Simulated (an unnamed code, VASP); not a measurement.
# HgGe3S4: results and run times by method

The system is a crystal of composition HgGe3S4. A relaxation of cell and atoms at the r²SCAN+rVV10 level (8 atoms, 4×4×6 k mesh) needed 53 s in the unnamed code, on 4 threads of an Arm Neoverse V2.

Starting cell: 8 atoms, space group Cmmm, edges of 6.554, 6.554 and 3.824 Å, angles of 90°, 90° and 109.8°, 19.31 Å³ per atom. Relaxation of cell and atoms, computed with the unnamed code. Further output: fields on a grid. Settings: plane waves to 500 eV with PAW; a 4×4×6 k mesh; no spin polarisation. r²SCAN+rVV10 took 53 s on 4 threads of an Arm Neoverse V2. Result: relaxed volume 19.69 Å³/atom, no gap.

The cell is the same as at the start above. Single point with forces, stress and fields on a grid, run with VASP 6.6.1. Settings: plane waves to 500 eV with PAW (Ge_d, Hg, S); a 4×4×6 k mesh; no spin polarisation; PBEsol. Result: no gap, pressure 0.1 GPa, largest force 0.033 eV/Å.

The r²SCAN+rVV10 run was launched with `dft run input.yaml --threads 4 --pin off --max-ram 4608MiB --backend cpu --events-out ev --progress --plain --runs-dir out`.

Times are wall-clock times, each measured once on a host shared with other jobs, which makes it rough. The times of the unnamed code are those of a development build of December 2026. The results hold for the settings shown, and need not be converged.
